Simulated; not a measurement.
# How long does CCSD(T) take for CH2O2Zn?

CH2O2Zn has 6 atoms, and is taken here with a charge of +1 and with spin multiplicity 2. A run at the CCSD(T)/def2-QZVPP level (331 basis functions) needed 42 s, on one NVIDIA H100 GPU and 2 threads of an AMD EPYC 7R13 (Zen 3). Every run below took under a minute.

Neighbour distances: Zn–O 1.86 Å, Zn–C 2.25 Å, C–O 1.42 Å, C–H 1.10 Å. Single points, computed with an electronic-structure code. Settings: unrestricted.

| Method | Basis | Energy (hartree) | Correlation energy (hartree) | Wall time | Hardware | Notes |
| --- | --- | --- | --- | --- | --- | --- |
| PBE-D4 | def2-TZVPP (185 functions) | −1968.38392 | – | 12 s | 2 threads, AMD EPYC 7R13 (Zen 3) |  |
| r²SCAN-D4 | def2-TZVPP (185 functions) | −1968.73763 | – | 26 s | 2 threads, AMD EPYC 7R13 (Zen 3) |  |
| B3LYP-D4 | def2-TZVPP (185 functions) | −1968.89023 | – | 23 s | 2 threads, AMD EPYC 7R13 (Zen 3) |  |
| PBE0-D4 | def2-TZVPP (185 functions) | −1968.38561 | – | 22 s | 2 threads, AMD EPYC 7R13 (Zen 3) |  |
| ωB97M-V | def2-TZVPP (185 functions) | −1968.67858 | – | 36 s | 2 threads, AMD EPYC 7R13 (Zen 3) |  |
| B2PLYP | def2-TZVPP (185 functions) | −1968.41864 | – | 27 s | 2 threads, AMD EPYC 7R13 (Zen 3) | 12 frozen orbitals |
| CCSD(T) | def2-TZVPP (185 functions) | −1967.37131 | −1.08786 | 20 s | 1 × NVIDIA H100 + 2 threads, AMD EPYC 7R13 (Zen 3) | 12 frozen orbitals |
| CCSD(T) | def2-QZVPP (331 functions) | −1967.50013 | −1.16399 | 42 s | 1 × NVIDIA H100 + 2 threads, AMD EPYC 7R13 (Zen 3) | 12 frozen orbitals |

No ratio to PBE-D4/def2-TZVPP is drawn for the higher levels, because of different hardware or settings or searches for a lower state. The T1 diagnostic reaches 0.056, so coupled cluster is less dependable here than usual.

The CCSD(T)/def2-QZVPP run was launched with `dft run in.yaml --threads 2 --pin off --events-out ev --progress --plain --max-ram 32768MiB --backend cuda --devices 0, --max-vram 18GiB`.

Times are wall-clock times, each measured once on a host shared with other jobs, which makes it rough. Other jobs may have used the GPU too. The times of the program are those of a development build of December 2026. Unless noted, its times include a search for a lower state from other starts. Results belong to these settings; their convergence is not shown here.
